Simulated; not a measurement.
Timings for MoF6: PBE and r²SCAN

The system is a periodic cell of composition MoF6. A relaxation of cell and atoms at the r²SCAN level (28 atoms, 2×4×4 k mesh) took 8.7 min, on 4 threads of an Arm Neoverse V1.

Starting cell: 28 atoms, space group Pnma, edges of 9.963, 9.069 and 5.217 Å, angles of 90°, 16.83 Å³ per atom. Relaxations of cell and atoms, computed with an electronic-structure code. Settings: a 2×4×4 k mesh; no spin polarisation. Each run used 4 threads of an Arm Neoverse V1.

Method  Basis        Relaxed volume (Å³/atom)  Gap (eV)  Wall time
PBE     PAW, 420 eV  19.08                     4.19      5.9 min
r²SCAN  PAW, 500 eV  14.63                     4.57      8.7 min

No cost ratio is given, since the runs differ in settings.

The r²SCAN run was launched with:
    dft run input.yaml --threads 4 --pin off --max-ram 8192MiB --backend cpu --events-out ev --progress --plain --runs-dir out

Times are wall-clock times, each measured once on a shared host, where other jobs can slow it. The program was a development build of December 2026, and later builds may differ in speed. Gaps are read on the k mesh, which can miss the band edges. The results hold for the settings shown, and need not be converged.
